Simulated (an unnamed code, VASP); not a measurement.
# The cost of calculations on Li3OCl

The system is a crystal of composition Li3OCl. A relaxation of cell and atoms at the r²SCAN+rVV10 level (10 atoms, 6×6×6 k mesh) took 19 s in the unnamed code, on 4 threads of an Arm Neoverse V2.

Starting cell: 10 atoms, space group Pm-3m, edges of 5.430 Å, angles of 120°, 90° and 120°, 11.32 Å³ per atom. Relaxation of cell and atoms, run with the unnamed code. Settings: plane waves to 500 eV with PAW; a 6×6×6 k mesh; no spin polarisation. r²SCAN+rVV10 took 19 s on 4 threads of an Arm Neoverse V2. Result: relaxed volume 11.28 Å³/atom, gap 5.56 eV.

Starting cell: 10 atoms, space group Imma, edges of 5.526 Å, angles of 120.1°, 90.1° and 119.9°, 11.94 Å³ per atom. Relaxation of cell and atoms, run with VASP 6.6.1. Settings: plane waves to 750 eV with PAW (Cl, Li_sv, O); a 6×6×6 k mesh; no spin polarisation; PBEsol. Result: relaxed volume 11.33 Å³/atom, gap 4.75 eV.

The r²SCAN+rVV10 run was launched with `dft run input.yaml --threads 4 --pin off --max-ram 4608MiB --backend cpu --events-out ev --progress --plain --runs-dir out`.

Times are wall-clock times, each measured once on a host shared with other jobs, which makes it rough. The times of the unnamed code are those of a development build of December 2026. Gaps are read on the k mesh, which can miss the band edges. The results hold for the settings shown, and need not be converged.
